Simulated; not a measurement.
# Timings for C3H7Zn: HF and r²SCAN

C3H7Zn has 11 atoms, and is taken here with a charge of +1 and with spin multiplicity 1. A run at the r²SCAN-D4/def2-SVP level (108 basis functions) needed 1.5 s, on 2 threads of an Intel Xeon at 2.7 GHz. Every run below took under ten seconds.

Neighbour distances: C–C 1.23 Å, Zn–H 1.70 Å, C–H 1.06 to 1.31 Å. No bond of normal length joins CH4 and C2H3Zn, which come within 2.64 Å. Single points, run with an electronic-structure code. Each run used 2 threads of an Intel Xeon at 2.7 GHz.
- r²SCAN-D4 (def2-SVP, 108 functions; no search from other starts): 1.5 s; energy −1897.07787 hartree
- HF (STO-3G, 40 functions): 1.3 s; energy −1873.16486 hartree

No cost ratio is given, since the runs differ in settings.

The r²SCAN-D4/def2-SVP run was launched with `dft run input.yaml --threads 2 --pin off --max-ram 4350MiB --events-out events.jsonl --progress --plain --runs-dir runs`.

Times are wall-clock times, each measured once on a host shared with other jobs, which makes it rough. The times of the program are those of a development build of December 2026. Unless noted, its times include a search for a lower state from other starts. The results hold for the settings shown, and need not be converged.
